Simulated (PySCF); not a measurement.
# How long does PBE0 take for C4H7S?

C4H7S (SMILES CC=C(C)[S-]) has 12 atoms, and is taken here with a charge of −1 and with spin multiplicity 1. An NMR calculation at the PBE0/def2-SVP level (109 basis functions) finished in 12 s in PySCF, on 1 thread of an Arm Neoverse N1.

Neighbour distances: C–S 1.72 Å, C–C 1.35 to 1.51 Å, C–H 1.08 to 1.10 Å. NMR calculations, computed with PySCF 2.14.0 (with in-house routines). Settings: density fitting. Each run used 1 thread of an Arm Neoverse N1.

| Method | Basis | Mean C shielding (ppm) | Mean H shielding (ppm) | HOMO–LUMO gap (eV) | Wall time | Notes |
| --- | --- | --- | --- | --- | --- | --- |
| PBE0 | def2-SVP (109 functions) | 121.2 | 29.69 | 5.76 | 12 s | continuum solvent, acetonitrile |
| X3LYP | ANO-RCC-VDZP (109 functions) | 109.1 | 29.68 | 3.02 | 23 s |  |

No cost ratio is given, since the runs differ in settings.

Each time is the wall time of a single run on a host shared with other jobs, which makes it rough. The results hold for the settings shown, and need not be converged.
